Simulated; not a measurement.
# The cost of calculations on LaSi53

The system is a supercell of composition LaSi53. A run at the HSE06 level (54 atoms, 1×1×1 shifted k mesh) took 42 s, on one NVIDIA H100 GPU and 2 threads of an AMD EPYC 7R13 (Zen 3), building on an earlier run.

Cell: 54 atoms, edges of 11.603 Å, angles of 60°, 20.46 Å³ per atom. Single points with forces, run with an electronic-structure code. Settings: spin-polarised; total moment held. Each run used one NVIDIA H100 GPU and 2 threads of an AMD EPYC 7R13 (Zen 3).

| Method | Basis | k mesh | Gap (eV) | Largest force (eV/Å) | Net moment (μB) | Wall time | Notes |
| --- | --- | --- | --- | --- | --- | --- | --- |
| r²SCAN | PAW (an earlier set), 500 eV | 2×2×2 shifted | 0.10 | 0.163 | 1.00 | 16 s |  |
| HSE06 | PAW (an earlier set), 420 eV | 1×1×1 shifted | – | 0.363 | – | 42 s | started from an earlier run; also populations, field gradients and analysis of states |

No ratio is drawn from the two times, since the runs differ in settings. At one k point in this cell, the results of HSE06 may be off.

Each time is the wall time of a single run on a host shared with other jobs, which makes it rough. Other jobs may have used the GPU too. The program was a development build of December 2026, and later builds may differ in speed. With spin, its times can include a search for a lower state. Gaps lie between the cell's highest filled and lowest empty level on the k mesh. The results hold for the settings shown, and need not be converged.
